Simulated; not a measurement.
# Hf30WO64 at 2 levels of theory: results, times and hardware

The system is a supercell of composition Hf30WO64 with a charge of −1 per cell. A run at the r²SCAN level (95 atoms, 1×1×1 k mesh) needed 20 s, on one NVIDIA H100 GPU and 4 threads of an AMD EPYC 7R13 (Zen 3). Every run below took under a minute.

Cell: 95 atoms, edges of 10.589, 11.438 and 10.203 Å, angles of 90°, 90° and 62.4°, 11.53 Å³ per atom. Single points with forces, run with an electronic-structure code. Settings: a 1×1×1 k mesh; spin-polarised; total moment held. Each run used one NVIDIA H100 GPU and 4 threads of an AMD EPYC 7R13 (Zen 3).
- PBE (plane waves to 420 eV with PAW (an earlier set); started from an earlier run): 6.3 s; gap 0.28 eV, largest force 0.025 eV/Å, net moment 1.00 μB
- r²SCAN (plane waves to 500 eV with PAW (an earlier set)): 20 s; gap 0.51 eV, largest force 0.400 eV/Å, net moment 1.00 μB

No cost ratio is given, since the runs differ in settings.

Times are wall-clock times, each measured once on a shared host, where other jobs can slow it. Other jobs may have used the GPU too. The program was a development build of December 2026, and later builds may differ in speed. With spin, its times can include a search for a lower state. Gaps lie between the cell's highest filled and lowest empty level on the k mesh. The results hold for the settings shown, and need not be converged.
